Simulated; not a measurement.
# CrSCl4: results and run times by method

CrSCl4 has 6 atoms, and is taken here with a charge of −1 and with spin multiplicity 2. A run at the RPA@PBE/def2-TZVPD level (278 basis functions) needed 19 s, on 4 threads of an Arm Neoverse V1, building on an earlier run. Every run below took under a minute.

Neighbour distances: Cr–Cl 2.27 Å, Cr–S 2.00 Å. Single points, run with an electronic-structure code. Settings: unrestricted; no search from other starts. Each one ran with 4 threads of an Arm Neoverse V1.

| Method | Basis | Energy (hartree) | Correlation energy (hartree) | Wall time | Notes |
| --- | --- | --- | --- | --- | --- |
| PBE-D4 | def2-TZVPD (278 functions) | −3282.72783 | – | 11 s | started from an earlier run |
| r²SCAN-D4 | def2-TZVPD (278 functions) | −3283.68004 | – | 26 s | started from an earlier run |
| HF | 6-31G (92 functions) | −3278.76749 | – | 2.1 s |  |
| B3LYP-D4 | 6-31G (92 functions) | −3283.60705 | – | 4.8 s |  |
| HSE06-D4 | def2-TZVPD (278 functions) | −3282.80642 | – | 22 s | started from an earlier run |
| PBE0-D4 | def2-TZVPD (278 functions) | −3282.85169 | – | 26 s | started from an earlier run; also forces |
| MP2 | def2-TZVPD (278 functions) | −3280.40436 | −1.32251 | 21 s | 30 frozen orbitals; started from an earlier run |
| RPA@PBE | def2-TZVPD (278 functions) | −3281.18562 | −2.39585 | 19 s | 30 frozen orbitals; started from an earlier run |

At the same numerical settings on the same kind of machine, B3LYP-D4/6-31G took about 2.3 times as long as HF/6-31G. No ratio to HF/6-31G is drawn for the other higher levels, since the runs differ in settings. ⟨S²⟩ of the unrestricted determinant reaches 2.68, against 0.75 for a pure spin state.

The RPA@PBE/def2-TZVPD run was launched with `dft run in.yaml --threads 4 --pin off --events-out ev --progress --plain --max-ram 4787MiB`.

Times are wall-clock times, each measured once on a shared host, where other jobs can slow it. The program was a development build of December 2026, and later builds may differ in speed. The results hold for the settings shown, and need not be converged.
